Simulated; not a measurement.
# Timings for C2H6O2: HF and r²SCAN

C2H6O2 has 10 atoms, and is taken here with a charge of +1 and with spin multiplicity 2. A run at the r²SCAN-D4/def2-SVP level (86 basis functions) needed 2.0 s, on 2 threads of an Arm Neoverse V1. Every run below took under ten seconds.

Neighbour distances: C–O 1.31 Å, C–C 1.40 Å, O–H 0.97 Å, C–H 1.08 to 1.09 Å. No bond of normal length joins C2H4O and H2O, which come within 1.93 Å. Single points, run with an electronic-structure code. Settings: unrestricted. Each run used 2 threads of an Arm Neoverse V1.
- r²SCAN-D4 (def2-SVP, 86 functions; no search from other starts): 2.0 s; energy −229.63010 hartree
- HF (STO-3G, 26 functions): 0.15 s; energy −225.68419 hartree

No cost ratio is given, since the runs differ in settings.

The r²SCAN-D4/def2-SVP run was launched with `dft run input.yaml --threads 2 --pin off --max-ram 4350MiB --events-out events.jsonl --progress --plain --runs-dir runs`.

Times are wall-clock times, each measured once on a host shared with other jobs, which makes it rough. The program was a development build of December 2026, and later builds may differ in speed. Unless noted, its times include a search for a lower state from other starts. The results hold for the settings shown, and need not be converged.
